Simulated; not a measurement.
# The cost of calculations on CH4FGaSi

CH4FGaSi (SMILES [CH3][Ga]([F])[SiH]) has 8 atoms, and is taken here as neutral and with spin multiplicity 3, which need not be its ground state. A run at the r²SCAN-D4/def2-SVP level (98 basis functions) finished in 3.6 s, on 2 threads of an Arm Neoverse V1. Every run below took under ten seconds.

Neighbour distances include: Ga–Si 2.41 Å, Ga–F 1.79 Å, Ga–C 2.10 Å, Si–H 1.50 Å. Single points, run with an electronic-structure code. Settings: unrestricted. Each run used 2 threads of an Arm Neoverse V1.
- r²SCAN-D4 (def2-SVP, 98 functions; no search from other starts): 3.6 s; energy −2354.12461 hartree
- HF (STO-3G, 41 functions): 6.0 s; energy −2324.29446 hartree

No ratio is drawn from the two times, since the runs differ in settings. ⟨S²⟩ of the unrestricted determinant reaches 2.19, against 2.00 for a pure spin state.

The r²SCAN-D4/def2-SVP run was launched with `dft run input.yaml --threads 2 --pin off --max-ram 4350MiB --events-out events.jsonl --progress --plain --runs-dir runs`.

Times are wall-clock times, each measured once on a shared host, where other jobs can slow it. The times of the program are those of a development build of December 2026. Unless noted, its times include a search for a lower state from other starts. Results belong to these settings; their convergence is not shown here.
